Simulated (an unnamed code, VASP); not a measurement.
# CrCuO4 at 2 levels of theory: results, times and hardware

The system is a crystal of composition CrCuO4. A relaxation of cell and atoms at the r²SCAN-D3(BJ) level (12 atoms, 6×6×4 k mesh) finished in 62 s in the unnamed code, on 8 threads of an Arm Neoverse V1, building on an earlier run.

Starting cell: 12 atoms, space group Cmcm, edges of 5.117, 5.117 and 5.843 Å, angles of 90°, 90° and 116.2°, 11.44 Å³ per atom. Relaxation of cell and atoms, computed with the unnamed code. Further output: populations. Settings: plane waves to 500 eV with PAW; a 6×6×4 k mesh; spin-polarised; started from an earlier run. r²SCAN-D3(BJ) took 62 s on 8 threads of an Arm Neoverse V1. Result: relaxed volume 11.48 Å³/atom, gap 0.71 eV.

Another cell: 12 atoms, space group Cmcm, edges of 5.275, 5.275 and 5.958 Å, angles of 90°, 90° and 117.4°, 12.27 Å³ per atom. Single point with forces, stress and populations, computed with VASP 6.6.1. Settings: plane waves to 600 eV with PAW (Cr_pv, Cu, O); a 7×7×5 k mesh; spin-polarised; PBEsol. Result: gap 0.06 eV, pressure −6.9 GPa, largest force 0.699 eV/Å, net moment 2.00 μB.

The forces show that the atoms are well away from equilibrium.

The r²SCAN-D3(BJ) run was launched with `dft run input.yaml --threads 8 --pin off --max-ram 22528MiB --backend cpu --events-out ev --progress --plain --runs-dir out`.

Each time is the wall time of a single run on a host shared with other jobs, which makes it rough. The unnamed code was a development build of December 2026, and later builds may differ in speed. With spin, its times can include a search for a lower state. Gaps are read on the k mesh, which can miss the band edges. The results hold for the settings shown, and need not be converged.
